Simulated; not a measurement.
# Timings for C4H6GeO: r²SCAN and B3LYP

C4H6GeO (SMILES CC#[C][GeH2][CH]=O) has 12 atoms, and is taken here as neutral and with spin multiplicity 1. A run at the B3LYP/cc-pVQZ level (523 basis functions) took 20 s, on 4 threads of an Arm Neoverse V2.

Neighbour distances include: Ge–C 1.89 to 2.00 Å, C–O 1.20 Å, C–C 1.21 to 1.44 Å, Ge–H 1.50 Å. Single points, run with an electronic-structure code.
- r²SCAN (def2-QZVPPD, 611 functions): 19 s on 4 threads of an Arm Neoverse V1; energy −2308.18177 hartree, HOMO–LUMO gap 3.38 eV
- B3LYP (cc-pVQZ, 523 functions; also forces): 20 s on 4 threads of an Arm Neoverse V2; energy −2308.37324 hartree, HOMO–LUMO gap 5.00 eV, dipole 2.99 D

No ratio is drawn from the two times, since the runs differ in hardware and settings.

The B3LYP/cc-pVQZ run was launched with `dft run input.yaml --threads 4 --pin off --max-ram 10800MiB --backend cpu --events-out ev --progress --plain --runs-dir out`.

Times are wall-clock times, each measured once on a host shared with other jobs, which makes it rough. The times of the program are those of a development build of December 2026. Unless noted, its times include a search for a lower state from other starts. Results belong to these settings; their convergence is not shown here.
